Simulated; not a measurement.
# How long does CCSD(T) take for C6H18AlN?

C6H18AlN has 26 atoms, and is taken here as neutral and with spin multiplicity 1. A run at the CCSD(T)/def2-TZVPPD level (613 basis functions) finished in 42 s, on one NVIDIA H100 GPU and 11 threads of an AMD EPYC 7R13 (Zen 3). Every run below took under a minute.

Neighbour distances: Al–N 2.09 Å, Al–C 1.98 Å, C–N 1.47 Å, C–H 1.09 to 1.10 Å. Single points, run with an electronic-structure code.

| Method | Basis | Energy (hartree) | Correlation energy (hartree) | HOMO–LUMO gap (eV) | Wall time | Hardware | Notes |
| --- | --- | --- | --- | --- | --- | --- | --- |
| BLYP-D4 | def2-TZVPPD (613 functions) | −536.67930 | – | – | 2.5 s | 1 × NVIDIA H100 + 11 threads, AMD EPYC 7R13 (Zen 3) |  |
| PBE-D4 | def2-TZVPPD (613 functions) | −536.27186 | – | – | 2.5 s | 1 × NVIDIA H100 + 11 threads, AMD EPYC 7R13 (Zen 3) |  |
| B97M-V | def2-TZVPPD (613 functions) | −536.75796 | – | – | 3.6 s | 1 × NVIDIA H100 + 11 threads, AMD EPYC 7R13 (Zen 3) |  |
| r²SCAN-D4 | def2-TZVPPD (613 functions) | −536.60932 | – | – | 2.8 s | 1 × NVIDIA H100 + 11 threads, AMD EPYC 7R13 (Zen 3) |  |
| HF | STO-3G (62 functions) | −527.77075 | – | – | 0.31 s | 11 threads, AMD EPYC 7R13 (Zen 3) |  |
| HSE06-D4 | def2-TZVPPD (613 functions) | −536.32365 | – | – | 3.0 s | 1 × NVIDIA H100 + 11 threads, AMD EPYC 7R13 (Zen 3) |  |
| PBE0-D4 | def2-TZVPPD (613 functions) | −536.35019 | – | 6.64 | 3.0 s | 1 × NVIDIA H100 + 11 threads, AMD EPYC 7R13 (Zen 3) |  |
| ωB97M-V | def2-TZVPPD (613 functions) | −536.62184 | – | – | 4.0 s | 1 × NVIDIA H100 + 11 threads, AMD EPYC 7R13 (Zen 3) |  |
| B2PLYP | def2-TZVPPD (613 functions) | −536.41395 | – | – | 4.6 s | 1 × NVIDIA H100 + 11 threads, AMD EPYC 7R13 (Zen 3) | 12 frozen orbitals |
| MP2 | def2-QZVPPD (1111 functions) | −535.70484 | −1.48478 | – | 6.5 s | 1 × NVIDIA H100 + 11 threads, AMD EPYC 7R13 (Zen 3) | 12 frozen orbitals |
| CCSD(T) | def2-TZVPPD (613 functions) | −535.75236 | −1.55297 | – | 42 s | 1 × NVIDIA H100 + 11 threads, AMD EPYC 7R13 (Zen 3) | 12 frozen orbitals |

No ratio to PBE-D4/def2-TZVPPD is drawn for the higher levels, because of different settings or a GPU on a shared host.

The CCSD(T)/def2-TZVPPD run was launched with `dft run in.yaml --threads 11 --pin off --events-out ev --progress --plain --max-ram 174080MiB --backend cuda --devices 0, --max-vram 75GiB`.

Each time is the wall time of a single run on a shared host, where other jobs can slow it. The program was a development build of December 2026, and later builds may differ in speed. Unless noted, its times include a search for a lower state from other starts. Results belong to these settings; their convergence is not shown here.
